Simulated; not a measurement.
# W23GaSe48 at 3 levels of theory: results, times and hardware

The system is a supercell of composition W23GaSe48 with a charge of −1 per cell. A run at the HSE06 level (72 atoms, 1×1×1 shifted k mesh) needed 61 s, on one NVIDIA H100 GPU and 4 threads of an AMD EPYC 7R13 (Zen 3), building on an earlier run.

Cell: 72 atoms, edges of 11.258, 11.258 and 12.826 Å, angles of 90°, 90° and 120°, 19.55 Å³ per atom. Single points with forces, computed with an electronic-structure code. Settings: no spin polarisation. Each one ran with one NVIDIA H100 GPU and 4 threads of an AMD EPYC 7R13 (Zen 3).
- PBE (plane waves to 420 eV with PAW (an earlier set); 2×2×2 shifted mesh; started from an earlier run; also populations and analysis of states): 27 s; gap 0.07 eV, largest force 0.242 eV/Å
- r²SCAN (plane waves to 500 eV with PAW (an earlier set); 2×2×2 shifted mesh): 12 s; gap 0.08 eV, largest force 0.415 eV/Å
- HSE06 (plane waves to 420 eV with PAW (an earlier set); 1×1×1 shifted mesh; started from an earlier run; also populations and analysis of states): 61 s; largest force 0.592 eV/Å

No ratio to PBE is drawn for r²SCAN or HSE06, since the runs differ in settings. At one k point in this cell, the results of HSE06 may be off.

Each time is the wall time of a single run on a host shared with other jobs, which makes it rough. Other jobs may have used the GPU too. The program was a development build of December 2026, and later builds may differ in speed. Gaps lie between the cell's highest filled and lowest empty level on the k mesh. Results belong to these settings; their convergence is not shown here.
